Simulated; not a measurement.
# What PBE and PBE0 cost for Cu3Al2

Cu3Al2 has 5 atoms, and is taken here as neutral and with spin multiplicity 2. A run at the PBE0-D4/def2-TZVP level (209 basis functions) needed 16 s, on 4 threads of an Arm Neoverse V1. Every run below took under a minute.

Neighbour distances: Cu–Cu 2.36 Å, Cu–Al 2.41 to 2.49 Å, Al–Al 2.58 Å. Single points, computed with an electronic-structure code. Settings: def2-TZVP (209 functions); unrestricted; no search from other starts. Each one ran with 4 threads of an Arm Neoverse V1.
- PBE-D4 (started from an earlier run): 10 s; energy −5405.55814 hartree
- r²SCAN-D4 (started from an earlier run): 25 s; energy −5406.44131 hartree
- PBE0-D4: 16 s; energy −5405.55923 hartree

No ratio to PBE-D4 is drawn for r²SCAN-D4 or PBE0-D4, because of different settings or a start from an earlier run.

The PBE0-D4 run was launched with `dft run in.yaml --threads 4 --pin off --events-out ev --progress --plain --max-ram 4787MiB`.

Each time is the wall time of a single run on a host shared with other jobs, which makes it rough. The times of the program are those of a development build of December 2026. Results belong to these settings; their convergence is not shown here.
